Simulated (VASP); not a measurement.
# The cost of calculations on CO2

The system is a periodic cell of composition CO2. A run at the r²SCAN level (3 atoms, 1×1×1 k mesh) needed 23 min in VASP, with 1 MPI rank on an Intel Xeon Platinum 8481C (Sapphire Rapids).

Starting cell: 3 atoms, edges of 15.000, 15.500 and 16.000 Å, angles of 90°. Relaxations of the atoms, computed with VASP 6.6.1. Settings: plane waves to 520 eV with PAW (C, O); a 1×1×1 k mesh; no spin polarisation; symmetry off. Each one ran with 1 MPI rank on an AMD EPYC (Zen 5).

| Method | Gap (eV) | Wall time |
| --- | --- | --- |
| PBE-D3(BJ) | 8.05 | 41 min |
| PBEsol | 8.15 | 44 min |

No cost ratio is given, because of possibly different numbers of steps.

Cell: 3 atoms, edges of 15.000, 15.500 and 16.000 Å, angles of 90°. Its atoms' positions may differ from those above. Single point with forces and stress, computed with VASP 6.6.1. Settings: plane waves to 580 eV with PAW (C, O); a 1×1×1 k mesh; no spin polarisation; symmetry off. r²SCAN took 23 min with 1 MPI rank on an Intel Xeon Platinum 8481C (Sapphire Rapids). Result: gap 9.08 eV, largest force 0.771 eV/Å.

The forces show that the atoms are well away from equilibrium. The time of r²SCAN includes a first step with PBE, which took 5.1 min.

Each step of the r²SCAN run was launched with `mpirun -np 1 vasp_gam > vasp.out`.

Each time is the wall time of a single run on a shared host, where other jobs can slow it. Gaps lie between the cell's highest filled and lowest empty level on the k mesh. Results belong to these settings; their convergence is not shown here.
